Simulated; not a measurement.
# What LDA and CCSD(T) cost for CHBClF2N

CHBClF2N (SMILES N=C(F)B(F)Cl) has 7 atoms, and is taken here as neutral and with spin multiplicity 1. A run at the CCSD(T)/def2-TZVPP level (211 basis functions) took 30 s, on 4 threads of an AMD EPYC 9R45 (Zen 5).

Neighbour distances include: B–Cl 1.74 Å, C–F 1.35 Å, B–F 1.31 Å, C–N 1.25 Å. Single points, run with an electronic-structure code. Each one ran with 4 threads of an AMD EPYC 9R45 (Zen 5).

| Method | Basis | Energy (hartree) | Correlation energy (hartree) | HOMO–LUMO gap (eV) | Dipole (D) | Wall time | Notes |
| --- | --- | --- | --- | --- | --- | --- | --- |
| LDA | def2-TZVPP (211 functions) | −774.62714 | – | 3.93 | – | 0.45 s |  |
| revPBE-D4 | def2-TZVPP (211 functions) | −778.26737 | – | 4.13 | – | 0.65 s |  |
| B97M-V | def2-TZVPP (211 functions) | −778.24995 | – | 4.94 | – | 2.4 s |  |
| r²SCAN-D4 | def2-TZVPP (211 functions) | −778.25978 | – | 4.64 | 0.97 | 1.4 s | also forces |
| CAM-B3LYP-D4 | def2-TZVPP (211 functions) | −778.35244 | – | 9.30 | – | 1.1 s |  |
| HSE06-D4 | def2-TZVPP (211 functions) | −777.93434 | – | 5.87 | – | 1.1 s |  |
| PBE0-D4 | def2-TZVPP (211 functions) | −777.95633 | – | 6.67 | – | 0.90 s |  |
| B2PLYP | def2-TZVPP (211 functions) | −778.10640 | – | – | – | 1.7 s | 10 frozen orbitals |
| MP2 | def2-QZVPP (385 functions) | −777.44908 | −1.22100 | – | – | 5.0 s | 10 frozen orbitals |
| RPA@PBE | def2-TZVPP (211 functions) | −777.86348 | −1.73407 | – | – | 1.6 s | 10 frozen orbitals |
| CCSD(T) | def2-TZVPP (211 functions) | −777.39482 | −1.19292 | – | – | 30 s | 10 frozen orbitals |

With matching settings and hardware, B2PLYP/def2-TZVPP took about 0.72 times as long as B97M-V/def2-TZVPP, RPA@PBE/def2-TZVPP about 0.66 times and CCSD(T)/def2-TZVPP about 13 times. A ratio under one can come from fewer iterations or a quieter host. No ratio to B97M-V/def2-TZVPP is drawn for PBE0-D4/def2-TZVPP or MP2/def2-QZVPP, because of different settings or a very short run.

The CCSD(T)/def2-TZVPP run was launched with `dft run in.yaml --threads 4 --pin off --events-out ev --progress --plain --max-ram 10444MiB`.

Each time is the wall time of a single run on a shared host, where other jobs can slow it. The program was a development build of December 2026, and later builds may differ in speed. Unless noted, its times include a search for a lower state from other starts. The results hold for the settings shown, and need not be converged.
